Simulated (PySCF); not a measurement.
# Timings for C6H13NO: ωB97X-D and PBE0

C6H13NO (SMILES CC(=O)NCC(C)C) has 21 atoms, and is taken here as neutral and with spin multiplicity 1. An NMR calculation at the PBE0/pcSseg-1 level (201 basis functions) finished in 83 s in PySCF, on 1 thread of an Intel Xeon at 2.5 GHz. Every run below took under five minutes.

Neighbour distances include: C–O 1.22 Å, C–N 1.36 to 1.44 Å, C–C 1.51 to 1.53 Å, N–H 1.01 Å. TDDFT calculation with polarisability, run with PySCF 2.14.0 (with in-house routines). Settings: def2-SVPD (267 functions); density fitting; continuum solvent, cyclohexane. ωB97X-D (6 singlets) took 2.4 min on 1 thread of an Intel Xeon at 2.5 GHz. Result: lowest singlet excitation 5.88 eV, HOMO–LUMO gap 11.31 eV.

The geometry is the same as above. NMR calculation, run with PySCF 2.14.0 (with in-house routines). Settings: pcSseg-1 (201 functions); density fitting; continuum solvent, dimethylsulfoxide. PBE0 took 83 s on 1 thread of an Intel Xeon at 2.5 GHz. Result: mean C shielding 131.8 ppm, mean H shielding 29.41 ppm, HOMO–LUMO gap 7.98 eV.

Each time is the wall time of a single run on a host shared with other jobs, which makes it rough. Results belong to these settings; their convergence is not shown here.
